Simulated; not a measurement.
# The cost of calculations on Ca3PbSe4

The system is a crystal of composition Ca3PbSe4. A run at the r²SCAN level (8 atoms, 4×4×4 k mesh) needed 8.9 s, on 2 threads of an Arm Neoverse V2. Every run below took under ten seconds.

Cell: 8 atoms, space group Pm-3m, edges of 6.014 Å, angles of 90°, 27.19 Å³ per atom. Single points with forces and stress, run with an electronic-structure code. Settings: a 4×4×4 k mesh; no spin polarisation. Hardware for each run: 2 threads of an Arm Neoverse V2.
- PBE (plane waves to 420 eV with PAW; also bands on a path): 5.8 s; gap 1.13 eV, pressure 0.7 GPa
- r²SCAN (plane waves to 500 eV with PAW): 8.9 s; gap 1.39 eV, pressure 0.0 GPa

No ratio is drawn from the two times, since the runs differ in settings.

The r²SCAN run was launched with `dft run input.yaml --threads 2 --pin off --max-ram 3686MiB --backend cpu --events-out ev --progress --plain --runs-dir out`.

Each time is the wall time of a single run on a host shared with other jobs, which makes it rough. The times of the program are those of a development build of December 2026. Gaps are read on the k mesh, which can miss the band edges. Results belong to these settings; their convergence is not shown here.
